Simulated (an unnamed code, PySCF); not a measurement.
# Timings for C2H12Si4: r²SCAN and more

C2H12Si4 (SMILES CC1[SiH2][SiH]([SiH3])[SiH2]1) has 18 atoms, and is taken here as neutral and with spin multiplicity 1.

Neighbour distances include: Si–Si 2.31 to 2.35 Å, Si–C 1.94 Å, C–C 1.52 Å, Si–H 1.46 to 1.48 Å. Single points, run with the unnamed code. Each run used 4 threads of an Arm Neoverse V1.
- r²SCAN-D4 (def2-SVP, 160 functions; no search from other starts): 2.6 s; energy −1240.80637 hartree
- HF (STO-3G, 58 functions): 0.24 s; energy −1224.25686 hartree

Neighbour distances include: Si–Si 2.31 to 2.35 Å, Si–C 1.94 Å, C–C 1.52 Å, Si–H 1.46 to 1.48 Å. NMR calculation with field gradients, run with PySCF 2.14.0 (with in-house routines). Settings: pcSseg-1 (190 functions); density fitting; PBE0. Result: mean C shielding 170.4 ppm, mean H shielding 28.44 ppm, HOMO–LUMO gap 6.66 eV.

The r²SCAN-D4/def2-SVP run was launched with `dft run input.yaml --threads 4 --pin off --max-ram 7830MiB --events-out events.jsonl --progress --plain --runs-dir runs`.

Times are wall-clock times, each measured once on a host shared with other jobs, which makes it rough. The unnamed code was a development build of December 2026, and later builds may differ in speed. Unless noted, its times include a search for a lower state from other starts. Results belong to these settings; their convergence is not shown here.
